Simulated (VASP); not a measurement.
The cost of calculations on Na2Pd2Se3

The system is a crystal of composition Na2Pd2Se3. A run at the r²SCAN level (7 atoms, 6×6×10 k mesh) took 24 min in VASP, with 1 MPI rank on an Intel Xeon (Emerald Rapids).

Cell: 7 atoms, space group Cmmm, edges of 10.212, 10.212 and 3.129 Å, angles of 90°, 90° and 150°, 23.32 Å³ per atom. Single points with forces and stress, computed with VASP 6.6.1. Settings: a 6×6×10 k mesh; no spin polarisation.

Method  Basis                        Gap (eV)  Pressure (GPa)  Largest force (eV/Å)  Wall time  Hardware
PBE     PAW (Na_pv, Pd, Se), 500 eV  none      0.0             0.004                 9.6 min    1 MPI rank, AMD EPYC (Zen 5)
r²SCAN  PAW (Na_pv, Pd, Se), 550 eV  none      −1.4            0.061                 24 min     1 MPI rank, Intel Xeon (Emerald Rapids)

No ratio is drawn from the two times, since the runs differ in hardware and settings. The time of r²SCAN includes a first step with PBE, which took 6.6 min.

Each step of the r²SCAN run was launched with:
    mpirun -np 1 vasp_std > vasp.out

Times are wall-clock times, each measured once on a shared host, where other jobs can slow it. The results hold for the settings shown, and need not be converged.
